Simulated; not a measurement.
# The cost of calculations on C9H14BF4N

C9H14BF4N has 29 atoms, and is taken here with a charge of −1 and with spin multiplicity 2. A run at the PBE0-D4/def2-SVP level (280 basis functions) finished in 35 s, on 4 threads of an Arm Neoverse N1. Every run below took under five minutes.

Neighbour distances: B–F 1.37 to 1.43 Å, C–N 1.35 to 1.48 Å, C–C 1.38 to 1.53 Å, C–H 1.09 to 1.11 Å. No bond of normal length joins C9H14N and BF4, which come within 2.24 Å. Single points, computed with an electronic-structure code. Settings: def2-SVP (280 functions); unrestricted; no search from other starts. Hardware for each run: 4 threads of an Arm Neoverse N1.

| Method | Energy (hartree) | Wall time | Notes |
| --- | --- | --- | --- |
| PBE-D4 | −829.05978 | 21 s | started from an earlier run |
| PBE0-D4 | −829.12546 | 35 s |  |

No ratio is drawn from the two times, since the runs differ in settings. The highest filled level lies above zero in at least one run, where the extra charge is then held only by the finite basis.

The starting geometry is the same as above. Geometry optimisation, run with an electronic-structure code. Settings: def2-SVP (280 functions); unrestricted; no search from other starts. r²SCAN-D4 took 3.6 min on 4 threads of an Arm Neoverse N1. Result: energy −829.58726 hartree.

The highest filled level lies above zero in at least one run, where the extra charge is then held only by the finite basis.

The PBE0-D4 run was launched with `dft run in.yaml --threads 4 --pin off --events-out ev --progress --plain --max-ram 6963MiB`.

Times are wall-clock times, each measured once on a host shared with other jobs, which makes it rough. The times of the program are those of a development build of December 2026. The results hold for the settings shown, and need not be converged.
